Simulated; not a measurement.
# Sr2Pd2Pb at 2 levels of theory: results, times and hardware

The system is a crystal of composition Sr2Pd2Pb. A relaxation of cell and atoms at the r²SCAN level (10 atoms, 4×4×9 k mesh) took 2.4 min, on 2 threads of an AMD EPYC 9R45 (Zen 5), building on an earlier run. Every run below took under five minutes.

Starting cell: 10 atoms, space group P4/mbm, edges of 7.967, 7.967 and 3.792 Å, angles of 90°, 24.07 Å³ per atom. Relaxation of cell and atoms, run with an electronic-structure code. Further output: DOS, Bader charges, populations and fields on a grid. Settings: plane waves to 500 eV with PAW; a 4×4×9 k mesh; no spin polarisation; started from an earlier run. r²SCAN took 2.4 min on 2 threads of an AMD EPYC 9R45 (Zen 5). Result: relaxed volume 26.05 Å³/atom, no gap.

Another cell: 10 atoms, space group P4/mbm, edges of 8.020, 8.020 and 3.817 Å, angles of 90°, 24.55 Å³ per atom. Single point with forces and stress, computed with an electronic-structure code. Settings: plane waves to 420 eV with PAW; a 3×3×5 k mesh; no spin polarisation. PBE took 12 s on 1 thread of an Arm Neoverse V2. Result: no gap, pressure 4.7 GPa, largest force 0.157 eV/Å.

The r²SCAN run was launched with `dft run input.yaml --threads 2 --pin off --max-ram 2560MiB --backend cpu --events-out ev --progress --plain --runs-dir out`.

Times are wall-clock times, each measured once on a shared host, where other jobs can slow it. The program was a development build of December 2026, and later builds may differ in speed. The results hold for the settings shown, and need not be converged.
